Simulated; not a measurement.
# CH2F2GaSi: results and run times by method

CH2F2GaSi has 7 atoms, and is taken here with a charge of +1 and with spin multiplicity 1. A run at the r²SCAN-D4/def2-SVP level (102 basis functions) took 1.6 s, on 2 threads of an Intel Xeon Platinum 8375C (Ice Lake). Every run below took under ten seconds.

Neighbour distances: Si–F 1.64 Å, Si–C 1.74 Å, C–H 1.08 Å. No bond of normal length joins CH2F2Si and Ga, which come within 2.58 Å. Single points, computed with an electronic-structure code. Hardware for each run: 2 threads of an Intel Xeon Platinum 8375C (Ice Lake).
- r²SCAN-D4 (def2-SVP, 102 functions; no search from other starts): 1.6 s; energy −2452.46378 hartree, HOMO–LUMO gap 2.12 eV
- HF (STO-3G, 44 functions): 1.9 s; energy −2420.83906 hartree

No cost ratio is given, since the runs differ in settings.

The r²SCAN-D4/def2-SVP run was launched with `dft run input.yaml --threads 2 --pin off --max-ram 4350MiB --events-out events.jsonl --progress --plain --runs-dir runs`.

Times are wall-clock times, each measured once on a shared host, where other jobs can slow it. The program was a development build of December 2026, and later builds may differ in speed. Unless noted, its times include a search for a lower state from other starts. The results hold for the settings shown, and need not be converged.
